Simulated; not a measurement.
# CH7F3OSi3: results and run times by method

CH7F3OSi3 (SMILES O[SiH2][SiH2][SiH2]C(F)(F)F) has 15 atoms, and is taken here as neutral and with spin multiplicity 1. A run at the CCSD(T)/def2-SVP level (159 basis functions) needed 2.2 min, on 2 threads of an Arm Neoverse V1. Every run below took under five minutes.

Neighbour distances include: Si–Si 2.35 to 2.37 Å, Si–O 1.68 Å, Si–C 1.95 Å, C–F 1.35 to 1.39 Å. Single points, run with an electronic-structure code. Each one ran with 2 threads of an Arm Neoverse V1.
- MP2 (def2-TZVPP, 379 functions; 20 frozen orbitals): 31 s; energy −1283.69159 hartree, correlation energy −1.51504 hartree
- CCSD(T) (def2-SVP, 159 functions; 20 frozen orbitals): 2.2 min; energy −1282.61127 hartree, correlation energy −1.26428 hartree

No ratio is drawn from the two times, since the runs differ in settings.

Another geometry was used too. Neighbour distances include: Si–Si 2.33 Å, Si–O 1.62 Å, Si–C 1.95 Å, C–F 1.34 to 1.36 Å. Single point, computed with an electronic-structure code. Settings: def2-SVP (159 functions); no search from other starts. r²SCAN-D4 took 5.7 s on 2 threads of an Arm Neoverse V1. Result: energy −1284.72321 hartree, HOMO–LUMO gap 5.45 eV.

The CCSD(T)/def2-SVP run was launched with `dft run input.yaml --threads 2 --pin off --max-ram 5220MiB --events-out events.jsonl --progress --plain --runs-dir runs`.

Each time is the wall time of a single run on a shared host, where other jobs can slow it. The program was a development build of December 2026, and later builds may differ in speed. Unless noted, its times include a search for a lower state from other starts. The results hold for the settings shown, and need not be converged.
